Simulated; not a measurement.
# The cost of calculations on BaIn2Te4

The system is a crystal of composition BaIn2Te4. A run at the HSE06 level (7 atoms, 4×4×4 k mesh) finished in 6.2 min, on 4 threads of an Arm Neoverse V1.

Cell: 7 atoms, space group I422, edges of 7.109 Å, angles of 104.7°, 104.7° and 119.4°, 38.61 Å³ per atom. Single points with forces and stress, run with an electronic-structure code. Settings: no spin polarisation.
- PBE (plane waves to 420 eV with PAW; 6×6×6 mesh; also bands on a path): 33 s on 4 threads of an Arm Neoverse V1; gap 0.98 eV, pressure 0.7 GPa, largest force 0.238 eV/Å
- r²SCAN (plane waves to 500 eV with PAW; 4×4×4 mesh): 22 s on 2 threads of an Arm Neoverse V1; gap 1.27 eV, pressure 0.0 GPa, largest force 0.000 eV/Å
- HSE06 (plane waves to 420 eV with PAW; 4×4×4 mesh; also bands on a path): 6.2 min on 4 threads of an Arm Neoverse V1; gap 1.60 eV, pressure −0.3 GPa, largest force 0.078 eV/Å
- PBE0 (plane waves to 420 eV with PAW; 4×4×4 mesh; also bands on a path): 6.2 min on 4 threads of an Arm Neoverse V1; gap 2.23 eV, pressure −0.4 GPa, largest force 0.103 eV/Å

No ratio to PBE is drawn for r²SCAN, HSE06 or PBE0, since the runs differ in hardware or settings.

Starting cell: 7 atoms, space group I422, edges of 6.946 Å, angles of 104.9°, 104.9° and 119°, 36.07 Å³ per atom. Relaxation of cell and atoms, run with an electronic-structure code. Settings: plane waves to 500 eV with PAW; a 4×4×4 k mesh; no spin polarisation. r²SCAN+rVV10 took 85 s on 2 threads of an AMD EPYC 7R13 (Zen 3). Result: relaxed volume 37.34 Å³/atom, gap 1.18 eV.

The HSE06 run was launched with `dft run input.yaml --threads 4 --pin off --max-ram 5529MiB --backend cpu --events-out ev --progress --plain --runs-dir out`.

Times are wall-clock times, each measured once on a host shared with other jobs, which makes it rough. The times of the program are those of a development build of December 2026. Gaps are read on the k mesh, which can miss the band edges. Results belong to these settings; their convergence is not shown here.
